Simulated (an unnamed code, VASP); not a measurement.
# The cost of calculations on Zn4SeS3

The system is an interface cell of composition Zn4SeS3. A run at the HSE06 level (8 atoms, 4×4×1 k mesh) finished in 30 min in VASP, with 1 MPI rank on an Intel Xeon.

Cell: 8 atoms, edges of 3.983, 3.983 and 10.325 Å, angles of 90°. Single points with forces and stress, run with VASP 6.6.1. Settings: plane waves to 400 eV with PAW (S, Se, Zn); no spin polarisation.

| Method | k mesh | Gap (eV) | Largest force (eV/Å) | Wall time | Hardware | Notes |
| --- | --- | --- | --- | --- | --- | --- |
| PBEsol | 6×6×2 | 1.56 | 0.005 | 3.0 min | 1 MPI rank, Intel Xeon Platinum 8481C (Sapphire Rapids) | also fields on a grid |
| HSE06 | 4×4×1 | 2.87 | 0.023 | 30 min | 1 MPI rank, Intel Xeon |  |

No cost ratio is given, since the runs differ in hardware and settings. The time of HSE06 includes a first step with PBE, which took 23 s.

The cell is the same as above. Single point with forces, populations and analysis of states, run with the unnamed code. Settings: plane waves to 420 eV with PAW; a 4×4×1 k mesh; no spin polarisation. Result: gap 2.88 eV, largest force 0.020 eV/Å.

Each step of the HSE06 (VASP) run was launched with `mpirun -np 1 vasp_std > vasp.out`.

Each time is the wall time of a single run on a shared host, where other jobs can slow it. Gaps lie between the cell's highest filled and lowest empty level on the k mesh. The results hold for the settings shown, and need not be converged.
